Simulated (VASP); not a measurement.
# In3AlAsP3 at 3 levels of theory: results, times and hardware

The system is an interface cell of composition In3AlAsP3. A run at the HSE06 level (8 atoms, 4×4×1 k mesh) took 39 min in VASP, with 1 MPI rank on an AMD EPYC (Zen 5).

Cell: 8 atoms, edges of 4.156, 4.156 and 11.518 Å, angles of 90°. Single points with forces and stress, computed with VASP 6.6.1. Settings: no spin polarisation.
- PBEsol (plane waves to 400 eV with PAW (Al, As, In_d, P); 6×6×2 mesh; also fields on a grid): 3.0 min with 1 MPI rank on an Intel Xeon; gap 0.77 eV, largest force 0.018 eV/Å
- r²SCAN (plane waves to 440 eV with PAW (Al, As, In_d, P); 4×4×1 mesh): 3.1 min with 1 MPI rank on an Intel Xeon; gap 1.33 eV, largest force 0.096 eV/Å
- HSE06 (plane waves to 400 eV with PAW (Al, As, In_d, P); 4×4×1 mesh; also fields on a grid): 39 min with 1 MPI rank on an AMD EPYC (Zen 5); gap 1.65 eV, largest force 0.046 eV/Å

No ratio to PBEsol is drawn for r²SCAN or HSE06, since the runs differ in hardware or settings. The times of r²SCAN and HSE06 include a first step with PBE, which took 60 s and 40 s.

Each step of the HSE06 run was launched with `mpirun -np 1 vasp_std > vasp.out`.

Each time is the wall time of a single run on a shared host, where other jobs can slow it. Gaps lie between the cell's highest filled and lowest empty level on the k mesh. Results belong to these settings; their convergence is not shown here.
